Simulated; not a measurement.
# B9: results and run times by method

B9 has 9 atoms, and is taken here as neutral and with spin multiplicity 2. A run at the CCSD(T)/def2-SVPD level (180 basis functions) needed 10 min, on 4 threads of an Arm Neoverse V1, building on an earlier run.

Neighbour distances: B–B 1.52 to 1.97 Å. Single points, run with an electronic-structure code. Settings: unrestricted; no search from other starts. Each one ran with 4 threads of an Arm Neoverse V1.

| Method | Basis | Energy (hartree) | Correlation energy (hartree) | Wall time | Notes |
| --- | --- | --- | --- | --- | --- |
| PBE-D4 | def2-TZVPD (333 functions) | −223.09769 | – | 23 s | started from an earlier run |
| CAM-B3LYP-D4 | def2-TZVPD (333 functions) | −223.23169 | – | 67 s | started from an earlier run |
| PBE0-D4 | def2-TZVPD (333 functions) | −223.12290 | – | 78 s |  |
| CCSD(T) | def2-SVPD (180 functions) | −222.44222 | −0.81512 | 10 min | 9 frozen orbitals; started from an earlier run |

No ratio to PBE-D4/def2-TZVPD is drawn for CAM-B3LYP-D4/def2-TZVPD, PBE0-D4/def2-TZVPD or CCSD(T)/def2-SVPD, because of different settings or a start from an earlier run.

The CCSD(T)/def2-SVPD run was launched with `dft run in.yaml --threads 4 --pin off --events-out ev --progress --plain --max-ram 4787MiB`.

Times are wall-clock times, each measured once on a host shared with other jobs, which makes it rough. The program was a development build of December 2026, and later builds may differ in speed. Results belong to these settings; their convergence is not shown here.
